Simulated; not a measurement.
# How long does HSE06 take for TiSi48H16Cl4?

The system is a slab of composition TiSi48H16Cl4. A run at the HSE06-D3(BJ) level (69 atoms, 1×1×1 k mesh) took 11 s, on one NVIDIA H100 GPU and 4 threads of an AMD EPYC 7R13 (Zen 3). Every run below took under a minute.

Cell: 69 atoms, edges of 10.862, 10.862 and 23.428 Å, angles of 90°. Single points, run with an electronic-structure code. Settings: a 1×1×1 k mesh; no spin polarisation. Each run used one NVIDIA H100 GPU and 4 threads of an AMD EPYC 7R13 (Zen 3).
- LDA (plane waves to 420 eV with PAW; also forces): 6.4 s; gap 0.47 eV, largest force 0.543 eV/Å
- PBE (plane waves to 420 eV with PAW; also forces): 9.5 s; gap 0.49 eV, largest force 0.377 eV/Å
- r²SCAN (plane waves to 500 eV with PAW; also forces): 8.5 s; gap 0.55 eV, largest force 0.494 eV/Å
- HSE06-D3(BJ) (plane waves to 420 eV with PAW): 11 s; gap 0.86 eV

No ratio to PBE is drawn for r²SCAN or HSE06-D3(BJ), since the runs differ in settings. From PBE to HSE06-D3(BJ) the gap goes from 0.49 to 0.86 eV.

Times are wall-clock times, each measured once on a shared host, where other jobs can slow it. Other jobs may have used the GPU too. The times of the program are those of a development build of December 2026. Gaps lie between the cell's highest filled and lowest empty level on the k mesh. Results belong to these settings; their convergence is not shown here.
